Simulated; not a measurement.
# Timings for C4H6FNSi: HF and r²SCAN

C4H6FNSi (SMILES Fc1c[nH]c([SiH3])c1) has 13 atoms, and is taken here as neutral and with spin multiplicity 1. A run at the r²SCAN-D4/def2-SVP level (132 basis functions) finished in 3.3 s, on 2 threads of an Arm Neoverse V1. Every run below took under ten seconds.

Neighbour distances include: Si–C 1.87 Å, C–F 1.35 Å, C–N 1.36 Å, C–C 1.37 to 1.40 Å. Single points, run with an electronic-structure code. Each one ran with 2 threads of an Arm Neoverse V1.

| Method | Basis | Energy (hartree) | HOMO–LUMO gap (eV) | Wall time | Notes |
| --- | --- | --- | --- | --- | --- |
| r²SCAN-D4 | def2-SVP (132 functions) | −599.58767 | 5.01 | 3.3 s | no search from other starts |
| HF | STO-3G (45 functions) | −590.46822 | – | 0.26 s |  |

No ratio is drawn from the two times, since the runs differ in settings.

The r²SCAN-D4/def2-SVP run was launched with `dft run input.yaml --threads 2 --pin off --max-ram 5220MiB --events-out events.jsonl --progress --plain --runs-dir runs`.

Each time is the wall time of a single run on a host shared with other jobs, which makes it rough. The program was a development build of December 2026, and later builds may differ in speed. Unless noted, its times include a search for a lower state from other starts. Results belong to these settings; their convergence is not shown here.
